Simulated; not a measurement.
# SiN2H9OF: results and run times by method

SiN2H9OF has 14 atoms, and is taken here as neutral and with spin multiplicity 1. A run at the CCSD(T)/def2-TZVPP level (292 basis functions) needed 3.6 min, on 8 threads of an Arm Neoverse V2. Every run below took under five minutes.

Neighbour distances include: Si–F 1.74 Å, Si–N 1.78 to 1.93 Å, Si–H 1.49 Å, O–H 0.96 to 0.98 Å. No bond of normal length joins SiN2H7F and H2O, which come within 1.78 Å. The geometry need not be a minimum. Single points, run with an electronic-structure code. Each one ran with 8 threads of an Arm Neoverse V2.

| Method | Basis | Energy (hartree) | Correlation energy (hartree) | HOMO–LUMO gap (eV) | Wall time | Notes |
| --- | --- | --- | --- | --- | --- | --- |
| BLYP-D4 | def2-TZVPP (292 functions) | −579.65470 | – | – | 1.4 s |  |
| PBE-D4 | def2-TZVPP (292 functions) | −579.24897 | – | – | 1.4 s |  |
| B97M-V | def2-TZVPP (292 functions) | −579.55505 | – | – | 5.0 s |  |
| r²SCAN-D4 | def2-TZVPP (292 functions) | −579.54500 | – | – | 2.6 s |  |
| HF | STO-3G (38 functions) | −570.10931 | – | – | 0.10 s |  |
| B3LYP-D4 | def2-TZVPP (292 functions) | −579.75662 | – | – | 1.9 s |  |
| PBE0-D4 | def2-TZVPP (292 functions) | −579.28677 | – | 7.02 | 2.1 s |  |
| ωB97M-V | def2-TZVPP (292 functions) | −579.58353 | – | – | 5.5 s |  |
| PBE-QIDH | def2-TZVPP (292 functions) | −579.16617 | – | – | 3.9 s | 9 frozen orbitals |
| MP2 | def2-QZVPP (568 functions) | −578.81758 | −1.20354 | – | 19 s | 9 frozen orbitals |
| RPA@PBE | def2-TZVPP (292 functions) | −579.29980 | −1.77408 | – | 4.2 s | 9 frozen orbitals |
| CCSD(T) | def2-TZVPP (292 functions) | −578.77929 | −1.18867 | – | 3.6 min | 9 frozen orbitals |

On like hardware and at like settings, PBE-QIDH/def2-TZVPP took about 2.9 times as long as PBE-D4/def2-TZVPP, RPA@PBE/def2-TZVPP about 3.1 times and CCSD(T)/def2-TZVPP about 160 times. No ratio to PBE-D4/def2-TZVPP is drawn for MP2/def2-QZVPP, since the runs differ in settings.

The CCSD(T)/def2-TZVPP run was launched with `dft run in.yaml --threads 8 --pin off --events-out ev --progress --plain --max-ram 19148MiB`.

Each time is the wall time of a single run on a host shared with other jobs, which makes it rough. The times of the program are those of a development build of December 2026. Unless noted, its times include a search for a lower state from other starts. Results belong to these settings; their convergence is not shown here.
